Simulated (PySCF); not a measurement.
# How long does PBE0 take for C5H7O2?

C5H7O2 (SMILES C=C(C)CC(=O)[O-]) has 14 atoms, and is taken here with a charge of −1 and with spin multiplicity 1. An NMR calculation at the PBE0/pcSseg-1 level (154 basis functions) finished in 19 s in PySCF, on 1 thread of an Arm Neoverse V2. Every run below took under a minute.

Neighbour distances: C–O 1.23 Å, C–C 1.33 to 1.63 Å, C–H 1.08 to 1.09 Å. NMR calculations, computed with PySCF 2.14.0 (with in-house routines). Settings: pcSseg-1 (154 functions); density fitting. Each one ran with 1 thread of an Arm Neoverse V2.
- BHandHLYP: 14 s; mean C shielding 82.0 ppm, mean H shielding 29.01 ppm, HOMO–LUMO gap 8.07 eV
- PBE0 (also field gradients and fields on a grid): 19 s; mean C shielding 84.3 ppm, mean H shielding 28.75 ppm, HOMO–LUMO gap 5.75 eV

No ratio is drawn from the two times, since the runs differ in settings.

Each time is the wall time of a single run on a host shared with other jobs, which makes it rough. The results hold for the settings shown, and need not be converged.
